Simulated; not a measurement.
# LiAlF3 at 6 levels of theory: results, times and hardware

LiAlF3 (SMILES [F][Al]([F])[F].[Li+]) has 5 atoms, and is taken here with a charge of +1 and with spin multiplicity 1. A run at the CCSD(T)/def2-TZVPPD level (190 basis functions) took 67 s, on 2 threads of an Arm Neoverse V1. Every run below took under five minutes.

Neighbour distances: Al–F 1.61 to 1.70 Å. No bond of normal length joins Li and AlF3, which come within 3.54 Å. Single points, run with an electronic-structure code. Settings: def2-TZVPPD (190 functions). Each one ran with 2 threads of an Arm Neoverse V1.

| Method | Energy (hartree) | Correlation energy (hartree) | HOMO–LUMO gap (eV) | Wall time | Notes |
| --- | --- | --- | --- | --- | --- |
| PBE-D4 | −549.18303 | – | – | 2.2 s |  |
| r²SCAN-D4 | −549.48128 | – | – | 4.3 s |  |
| B3LYP-D4 | −549.65973 | – | – | 3.4 s |  |
| PBE0-D4 | −549.20739 | – | 8.55 | 2.8 s |  |
| ωB97M-V | −549.54165 | – | – | 9.5 s |  |
| CCSD(T) | −548.74963 | −0.88576 | – | 67 s | 8 frozen orbitals |

With matching settings and hardware, r²SCAN-D4 took about 2.0 times as long as PBE-D4, ωB97M-V about 4.4 times and CCSD(T) about 31 times.

The CCSD(T) run was launched with `dft run in.yaml --threads 2 --pin off --events-out ev --progress --plain --max-ram 5222MiB`.

Each time is the wall time of a single run on a shared host, where other jobs can slow it. The program was a development build of December 2026, and later builds may differ in speed. Unless noted, its times include a search for a lower state from other starts. Results belong to these settings; their convergence is not shown here.
